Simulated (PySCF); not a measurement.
# The cost of calculations on C4H14Si3

C4H14Si3 (SMILES [SiH3][SiH]([SiH3])C1CCC1) has 21 atoms, and is taken here as neutral and with spin multiplicity 1. An NMR calculation at the PBE0/pcSseg-1 level (210 basis functions) needed 77 s in PySCF, on 1 thread of an Arm Neoverse N1. Every run below took under five minutes.

Neighbour distances include: Si–Si 2.34 to 2.35 Å, Si–C 1.89 Å, C–C 1.54 to 1.55 Å, Si–H 1.50 Å. NMR calculations, computed with PySCF 2.14.0 (with in-house routines). Settings: pcSseg-1 (210 functions); density fitting. Hardware for each run: 1 thread of an Arm Neoverse N1.
- PBE0 (also field gradients): 77 s; mean C shielding 157.6 ppm, mean H shielding 28.51 ppm, HOMO–LUMO gap 7.66 eV
- mPW1PW91: 70 s; mean C shielding 156.8 ppm, mean H shielding 28.58 ppm, HOMO–LUMO gap 7.70 eV

No ratio is drawn from the two times, since the runs differ in settings.

Each time is the wall time of a single run on a shared host, where other jobs can slow it. Results belong to these settings; their convergence is not shown here.
